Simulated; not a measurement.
# CF2NO2 at 6 levels of theory: results, times and hardware

CF2NO2 (SMILES N#[O+].O=C(F)F) has 6 atoms, and is taken here with a charge of +1 and with spin multiplicity 1. A run at the B2PLYP/cc-pVTZ level (180 basis functions) needed 12 s, on 1 thread of an Intel Xeon at 2.7 GHz. Every run below took under a minute.

Neighbour distances: N–O 1.06 Å, C–F 1.28 to 1.29 Å, C–O 1.19 Å. No bond of normal length joins NO and CF2O, which come within 2.10 Å. Single points, computed with an electronic-structure code. Settings: cc-pVTZ (180 functions). Each one ran with 1 thread of an Intel Xeon at 2.7 GHz.

| Method | Energy (hartree) | Wall time | Notes |
| --- | --- | --- | --- |
| PBE | −442.32660 | 3.3 s |  |
| B97M-V | −442.62940 | 8.1 s |  |
| HF | −440.71026 | 2.9 s |  |
| B3LYP-D3(BJ) | −442.74989 | 6.0 s |  |
| revPBE0-D3(BJ) | −442.53560 | 4.2 s |  |
| B2PLYP | −442.49632 | 12 s | 6 frozen orbitals |

With matching settings and hardware, B97M-V took about 2.4 times as long as PBE, B3LYP-D3(BJ) about 1.8 times and B2PLYP about 3.5 times.

The B2PLYP run was launched with `dft run molecule.yaml --threads 1 --pin off --max-ram 2610MiB --events-out events.jsonl --progress --plain --runs-dir runs`.

Times are wall-clock times, each measured once on a shared host, where other jobs can slow it. The program was a development build of December 2026, and later builds may differ in speed. Unless noted, its times include a search for a lower state from other starts. The results hold for the settings shown, and need not be converged.
